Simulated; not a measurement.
# C5H7NSi at 3 levels of theory: results, times and hardware

C5H7NSi (SMILES C#C[SiH](C)CC#N) has 14 atoms, and is taken here as neutral and with spin multiplicity 1. A run at the CCSD(T)/def2-SVP level (137 basis functions) needed 28 s, on 2 threads of an Arm Neoverse V2. Every run below took under a minute.

Neighbour distances include: Si–C 1.84 to 1.92 Å, C–N 1.16 Å, C–C 1.22 to 1.45 Å, Si–H 1.49 Å. Single points, computed with an electronic-structure code. Each run used 2 threads of an Arm Neoverse V2.

| Method | Basis | Energy (hartree) | Correlation energy (hartree) | Wall time | Notes |
| --- | --- | --- | --- | --- | --- |
| MP2 | def2-TZVPP (326 functions) | −537.96869 | −1.10176 | 11 s | 11 frozen orbitals |
| CCSD(T) | def2-SVP (137 functions) | −537.47719 | −0.99678 | 28 s | 11 frozen orbitals |

No cost ratio is given, since the runs differ in settings.

Another geometry was used too. Neighbour distances include: Si–C 1.85 to 1.93 Å, C–N 1.14 Å, C–C 1.20 to 1.43 Å, Si–H 1.47 Å. Single point, computed with an electronic-structure code. Settings: def2-SVP (137 functions); no search from other starts. r²SCAN-D4 took 2.6 s on 2 threads of an Arm Neoverse V2. Result: energy −538.47305 hartree, HOMO–LUMO gap 6.47 eV.

The CCSD(T)/def2-SVP run was launched with `dft run input.yaml --threads 2 --pin off --max-ram 5220MiB --events-out events.jsonl --progress --plain --runs-dir runs`.

Times are wall-clock times, each measured once on a host shared with other jobs, which makes it rough. The times of the program are those of a development build of December 2026. Unless noted, its times include a search for a lower state from other starts. The results hold for the settings shown, and need not be converged.
